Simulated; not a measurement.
# CH3SSn at 4 levels of theory: results, times and hardware

CH3SSn (SMILES [CH3][Sn-]=[S]) has 6 atoms, and is taken here with a charge of −1 and with spin multiplicity 1. A run at the CCSD(T)/def2-SVPD level (103 basis functions) needed 9.3 s, on 2 threads of an Arm Neoverse V1. Every run below took under ten seconds.

Neighbour distances: Sn–S 2.35 Å, Sn–C 2.27 Å, C–H 1.10 Å. Single points, run with an electronic-structure code. Settings: core potential. Hardware for each run: 2 threads of an Arm Neoverse V1.
- PBE0 (def2-TZVPD, 166 functions; also forces): 4.8 s; energy −652.33078 hartree, HOMO–LUMO gap 3.17 eV
- MP2 (def2-TZVPPD, 195 functions; 10 frozen orbitals): 5.7 s; energy −651.26597 hartree, correlation energy −0.68410 hartree
- CCSD(T) (def2-SVPD, 103 functions; 10 frozen orbitals): 9.3 s; energy −650.86454 hartree, correlation energy −0.46329 hartree

No ratio to PBE0/def2-TZVPD is drawn for MP2/def2-TZVPPD or CCSD(T)/def2-SVPD, since the runs differ in settings.

Another geometry was used too. Neighbour distances: Sn–S 2.31 Å, Sn–C 2.35 Å, C–H 1.09 Å. Single point, computed with an electronic-structure code. Settings: def2-SVPD (103 functions); no search from other starts; core potential. r²SCAN-D4 took 1.8 s on 2 threads of an Arm Neoverse V1. Result: energy −652.36139 hartree.

The CCSD(T)/def2-SVPD run was launched with `dft run input.yaml --threads 2 --pin off --max-ram 4350MiB --events-out events.jsonl --progress --plain --runs-dir runs`.

Each time is the wall time of a single run on a host shared with other jobs, which makes it rough. The times of the program are those of a development build of December 2026. Unless noted, its times include a search for a lower state from other starts. Results belong to these settings; their convergence is not shown here.
